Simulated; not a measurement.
# SiNH9O2: results and run times by method

SiNH9O2 has 13 atoms, and is taken here as neutral and with spin multiplicity 1. A run at the CCSD(T)/def2-TZVPP level (261 basis functions) finished in 86 s, on 8 threads of an AMD EPYC 7R43 (Zen 3).

Neighbour distances include: Si–O 1.63 to 1.65 Å, Si–H 1.48 to 1.49 Å, O–H 0.96 to 0.99 Å, N–H 1.01 Å. No bond of normal length joins SiH4O2, H2 and NH3, which come within 1.79 Å. The geometry need not be a minimum. Single points, run with an electronic-structure code. Hardware for each run: 8 threads of an AMD EPYC 7R43 (Zen 3).

| Method | Basis | Energy (hartree) | Correlation energy (hartree) | HOMO–LUMO gap (eV) | Wall time | Notes |
| --- | --- | --- | --- | --- | --- | --- |
| LDA | def2-TZVPP (261 functions) | −497.52196 | – | – | 0.85 s |  |
| PBE-D4 | def2-TZVPP (261 functions) | −499.90373 | – | – | 1.2 s |  |
| B97M-V | def2-TZVPP (261 functions) | −500.15918 | – | – | 3.9 s |  |
| r²SCAN-D4 | def2-TZVPP (261 functions) | −500.15874 | – | – | 1.8 s |  |
| HF | STO-3G (33 functions) | −492.20771 | – | – | 0.15 s |  |
| B3LYP-D4 | def2-TZVPP (261 functions) | −500.34032 | – | – | 1.6 s |  |
| PBE0-D4 | def2-TZVPP (261 functions) | −499.94054 | – | 8.56 | 1.8 s |  |
| ωB97M-V | def2-TZVPP (261 functions) | −500.18030 | – | – | 4.0 s |  |
| PBE-QIDH | def2-TZVPP (261 functions) | −499.83157 | – | – | 3.2 s | 8 frozen orbitals |
| MP2 | def2-QZVPP (511 functions) | −499.50829 | −0.95231 | – | 13 s | 8 frozen orbitals |
| RPA@PBE | def2-TZVPP (261 functions) | −499.92737 | −1.44372 | – | 3.3 s | 8 frozen orbitals |
| CCSD(T) | def2-TZVPP (261 functions) | −499.48744 | −0.95189 | – | 86 s | 8 frozen orbitals |

With matching settings and hardware, PBE-QIDH/def2-TZVPP took about 2.6 times as long as PBE-D4/def2-TZVPP, RPA@PBE/def2-TZVPP about 2.6 times and CCSD(T)/def2-TZVPP about 68 times. No ratio to PBE-D4/def2-TZVPP is drawn for MP2/def2-QZVPP, since the runs differ in settings.

The CCSD(T)/def2-TZVPP run was launched with `dft run in.yaml --threads 8 --pin off --events-out ev --progress --plain --max-ram 19148MiB`.

Times are wall-clock times, each measured once on a shared host, where other jobs can slow it. The program was a development build of December 2026, and later builds may differ in speed. Unless noted, its times include a search for a lower state from other starts. The results hold for the settings shown, and need not be converged.
